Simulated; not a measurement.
# The cost of calculations on Ru2Si

The system is a crystal of composition Ru2Si. A run at the r²SCAN level (9 atoms, 6×6×8 k mesh) took 46 s, on 1 thread of an Intel Xeon Platinum 8375C (Ice Lake).

Starting cell: 9 atoms, space group P-62m, edges of 6.400, 6.400 and 3.380 Å, angles of 90°, 90° and 120°, 13.32 Å³ per atom. Relaxation of cell and atoms, run with an electronic-structure code. Settings: plane waves to 420 eV with PAW; a 3×3×5 k mesh; no spin polarisation. PBE took 45 s on 1 thread of an Intel Xeon Platinum 8375C (Ice Lake). Result: relaxed volume 13.66 Å³/atom, no gap.

Another cell: 9 atoms, space group P-62m, edges of 6.091, 6.091 and 3.822 Å, angles of 90°, 90° and 120°, 13.64 Å³ per atom. Single point with forces and stress, computed with an electronic-structure code. Settings: plane waves to 500 eV with PAW; a 6×6×8 k mesh; no spin polarisation. r²SCAN took 46 s on 1 thread of an Intel Xeon Platinum 8375C (Ice Lake). Result: no gap, pressure −5.1 GPa, largest force 0.047 eV/Å.

The r²SCAN run was launched with `dft run input.yaml --threads 1 --pin off --max-ram 2560MiB --backend cpu --events-out ev --progress --plain --runs-dir out`.

Each time is the wall time of a single run on a host shared with other jobs, which makes it rough. The program was a development build of December 2026, and later builds may differ in speed. Results belong to these settings; their convergence is not shown here.
